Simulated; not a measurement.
# How long does r²SCAN take for PuCl3?

The system is a periodic cell of composition PuCl3. A relaxation at fixed volume at the r²SCAN+rVV10+U level (8 atoms, 4×4×6 k mesh) took 3.1 min, on 8 threads of an Arm Neoverse V1, building on an earlier run. Every run below took under five minutes.

Starting cell: 8 atoms, edges of 7.322, 7.327 and 4.286 Å, angles of 90°, 90° and 119.6°, 24.99 Å³ per atom. Relaxations at fixed volume, computed with an electronic-structure code. Further output: populations. Settings: a 4×4×6 k mesh; spin-polarised; started from an earlier run. Hardware for each run: 8 threads of an Arm Neoverse V1.

| Method | Basis | Gap (eV) | Wall time | Notes |
| --- | --- | --- | --- | --- |
| revPBE-D4+U | PAW, 420 eV | 2.99 | 71 s | U = 4 eV on Pu |
| r²SCAN+rVV10+U | PAW, 500 eV | 2.48 | 3.1 min | U = 2 eV on Pu |

No ratio is drawn from the two times, since the runs differ in settings.

The r²SCAN+rVV10+U run was launched with `dft run input.yaml --threads 8 --pin off --max-ram 12288MiB --backend cpu --events-out ev --progress --plain --runs-dir out`.

Each time is the wall time of a single run on a host shared with other jobs, which makes it rough. The program was a development build of December 2026, and later builds may differ in speed. Gaps are read on the k mesh, which can miss the band edges. Some runs may not have reached the lowest state. Results belong to these settings; their convergence is not shown here.
